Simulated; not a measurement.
What PBE and CCSD(T) cost for C2H5AlO

C2H5AlO has 9 atoms, and is taken here as neutral and with spin multiplicity 1. A run at the CCSD(T)/def2-TZVPP level (205 basis functions) needed 54 s, on 2 threads of an Arm Neoverse V2.

Neighbour distances include: Al–O 2.00 Å, Al–C 1.88 Å, C–C 1.36 Å, Al–H 1.58 Å. Single points, computed with an electronic-structure code. Settings: def2-TZVPP (205 functions). Hardware for each run: 2 threads of an Arm Neoverse V2.

Method     Energy (hartree)  Correlation energy (hartree)  HOMO–LUMO gap (eV)  Wall time  Notes
PBE-D4     −396.56215        –                             –                   1.9 s
r²SCAN-D4  −396.77262        –                             –                   3.9 s
B3LYP-D4   −396.92095        –                             –                   2.3 s
PBE0-D4    −396.59373        –                             5.20                2.5 s
ωB97M-V    −396.80526        –                             –                   8.0 s
CCSD(T)    −396.14658        −0.70986                      –                   54 s       8 frozen orbitals

At the same numerical settings on the same kind of machine, r²SCAN-D4 took about 2.0 times as long as PBE-D4, ωB97M-V about 4.2 times and CCSD(T) about 28 times.

The CCSD(T) run was launched with:
    dft run in.yaml --threads 2 --pin off --events-out ev --progress --plain --max-ram 4352MiB

Each time is the wall time of a single run on a shared host, where other jobs can slow it. The program was a development build of December 2026, and later builds may differ in speed. Unless noted, its times include a search for a lower state from other starts. Results belong to these settings; their convergence is not shown here.
